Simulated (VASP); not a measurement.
# PuSe at 3 levels of theory: results, times and hardware

The system is a crystal of composition PuSe. A run at the HSE06-D3(BJ) level (2 atoms, 6×6×6 k mesh) took 1.8 h in VASP, on one NVIDIA H100 GPU and 1 MPI rank on an AMD EPYC 7R13 (Zen 3).

Cell: 2 atoms, space group Fm-3m, edges of 4.082 Å, angles of 60°, 24.05 Å³ per atom. Single points, computed with VASP 6.6.1. Settings: a 6×6×6 k mesh.
- PBE+U (plane waves to 510 eV with PAW (Pu, Se); U = 5 eV on Pu; no spin polarisation): 15 s with 1 MPI rank on an Intel Xeon Platinum 8559C (Emerald Rapids); no gap, pressure 10.8 GPa
- HSE06-D3(BJ) (plane waves to 450 eV with PAW (Pu, Se); spin-polarised; also populations): 1.8 h on one NVIDIA H100 GPU and 1 MPI rank on an AMD EPYC 7R13 (Zen 3); no gap, pressure −0.6 GPa, net moment 5.83 μB
- PBE0 (plane waves to 450 eV with PAW (Pu, Se); spin-polarised; also populations): 2.8 h on one NVIDIA H100 GPU and 1 MPI rank on an AMD EPYC 7R13 (Zen 3); no gap, pressure 4.9 GPa, net moment 5.69 μB

No ratio to PBE+U is drawn for HSE06-D3(BJ) or PBE0, since the runs differ in hardware and settings. The times of HSE06-D3(BJ) and PBE0 include a first step with PBE, which took 88 s and 83 s.

Each step of the HSE06-D3(BJ) run was launched with `mpirun -np 1 vasp_std > vasp.out`.

Each time is the wall time of a single run on a shared host, where other jobs can slow it. Other jobs may have used the GPU too. Some runs may not have reached the lowest state. The results hold for the settings shown, and need not be converged.
